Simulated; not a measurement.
# The cost of calculations on CFS2

CFS2 (SMILES [C+]#SSF) has 4 atoms, and is taken here with a charge of +1 and with spin multiplicity 1. A run at the r²SCAN-D4/def2-SVP level (64 basis functions) took 0.66 s, on 1 thread of an Intel Xeon 6975P-C (Granite Rapids). Every run below took under ten seconds.

Neighbour distances: S–S 2.10 Å, S–F 1.59 Å, C–S 1.56 Å. Single points, computed with an electronic-structure code. Each one ran with 1 thread of an Intel Xeon 6975P-C (Granite Rapids).

| Method | Basis | Energy (hartree) | Wall time | Notes |
| --- | --- | --- | --- | --- |
| r²SCAN-D4 | def2-SVP (64 functions) | −933.30777 | 0.66 s | no search from other starts |
| HF | STO-3G (28 functions) | −921.37046 | 0.10 s |  |

No ratio is drawn from the two times, since the runs differ in settings.

The r²SCAN-D4/def2-SVP run was launched with `dft run input.yaml --threads 1 --pin off --max-ram 2610MiB --events-out events.jsonl --progress --plain --runs-dir runs`.

Times are wall-clock times, each measured once on a host shared with other jobs, which makes it rough. The program was a development build of December 2026, and later builds may differ in speed. Unless noted, its times include a search for a lower state from other starts. The results hold for the settings shown, and need not be converged.
